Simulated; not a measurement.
# HfH2O2Br2 at 2 levels of theory: results, times and hardware

HfH2O2Br2 has 7 atoms, and is taken here as neutral and with spin multiplicity 3, which need not be its ground state. A run at the CCSD(T)/def2-SVP level (134 basis functions) needed 5.6 min, on 2 threads of an Arm Neoverse V1. Every run below took under ten minutes.

Neighbour distances: Hf–Br 2.74 Å, Hf–O 1.91 Å, Br–Br 2.84 Å, O–H 0.96 Å. Single points, run with an electronic-structure code. Settings: unrestricted; core potential. Each run used 2 threads of an Arm Neoverse V1.

| Method | Basis | Energy (hartree) | Correlation energy (hartree) | Wall time | Notes |
| --- | --- | --- | --- | --- | --- |
| MP2 | def2-TZVPP (242 functions) | −5344.79175 | −1.33239 | 46 s | 20 frozen orbitals |
| CCSD(T) | def2-SVP (134 functions) | −5343.69878 | −1.07659 | 5.6 min | 20 frozen orbitals |

No ratio is drawn from the two times, since the runs differ in settings.

The CCSD(T)/def2-SVP run was launched with `dft run input.yaml --threads 2 --pin off --max-ram 6090MiB --events-out events.jsonl --progress --plain --runs-dir runs`.

Each time is the wall time of a single run on a host shared with other jobs, which makes it rough. The times of the program are those of a development build of December 2026. Unless noted, its times include a search for a lower state from other starts. Results belong to these settings; their convergence is not shown here.
